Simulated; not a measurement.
# Timings for Bi8H12O18: PBE and PBE0

Bi8H12O18 has 38 atoms, and is taken here with a charge of +1 and with spin multiplicity 2. A run at the PBE0-D4/def2-SVP level (520 basis functions) finished in 7.5 s, on one NVIDIA H100 GPU and 2 threads of an AMD EPYC 7R13 (Zen 3), building on an earlier run.

Neighbour distances: Bi–Bi 3.40 to 3.70 Å, Bi–O 2.04 to 2.65 Å, O–H 0.97 to 1.00 Å. Single points, computed with an electronic-structure code. Settings: def2-SVP (520 functions); unrestricted; no search from other starts; density fitting; core potential; started from an earlier run. Each one ran with one NVIDIA H100 GPU and 2 threads of an AMD EPYC 7R13 (Zen 3).
- PBE-D4: 7.0 s; energy −3076.47485 hartree
- PBE0-D4: 7.5 s; energy −3076.10640 hartree

No cost ratio is given, because of a start from an earlier run.

The PBE0-D4 run was launched with `dft run in.yaml --threads 2 --pin off --events-out ev --progress --plain --max-ram 22528MiB --backend cuda --devices 0, --max-vram 18GiB`.

Each time is the wall time of a single run on a host shared with other jobs, which makes it rough. Other jobs may have used the GPU too. The times of the program are those of a development build of December 2026. The results hold for the settings shown, and need not be converged.
